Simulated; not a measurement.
# The cost of calculations on B9N9

B9N9 has 18 atoms, and is taken here as neutral and with spin multiplicity 1. A run at the MP2/def2-SVP level (252 basis functions) took 3.8 s, on 4 threads of an AMD EPYC 9R45 (Zen 5), building on an earlier run. Every run below took under ten seconds.

Neighbour distances: B–N 1.45 to 1.51 Å, B–B 1.86 Å. Single points, computed with an electronic-structure code. Settings: no search from other starts. Hardware for each run: 4 threads of an AMD EPYC 9R45 (Zen 5).

| Method | Basis | Energy (hartree) | Correlation energy (hartree) | HOMO–LUMO gap (eV) | Wall time | Notes |
| --- | --- | --- | --- | --- | --- | --- |
| PBE-D4 | def2-SVP (252 functions) | −715.60199 | – | 4.89 | 2.9 s | started from an earlier run; also forces |
| r²SCAN-D4 | def2-SVP (252 functions) | −716.05892 | – | 5.49 | 4.2 s | started from an earlier run |
| HF | STO-3G (90 functions) | −703.63221 | – | 14.62 | 0.60 s |  |
| PBE0-D4 | def2-SVP (252 functions) | −715.64430 | – | 7.17 | 4.9 s | started from an earlier run; also forces |
| MP2 | def2-SVP (252 functions) | −714.29295 | −2.11820 | – | 3.8 s | 18 frozen orbitals; started from an earlier run |

No ratio to PBE-D4/def2-SVP is drawn for r²SCAN-D4/def2-SVP, PBE0-D4/def2-SVP or MP2/def2-SVP, because of different settings or a start from an earlier run.

The MP2/def2-SVP run was launched with `dft run in.yaml --threads 4 --pin off --events-out ev --progress --plain --max-ram 6963MiB`.

Times are wall-clock times, each measured once on a shared host, where other jobs can slow it. The program was a development build of December 2026, and later builds may differ in speed. Results belong to these settings; their convergence is not shown here.
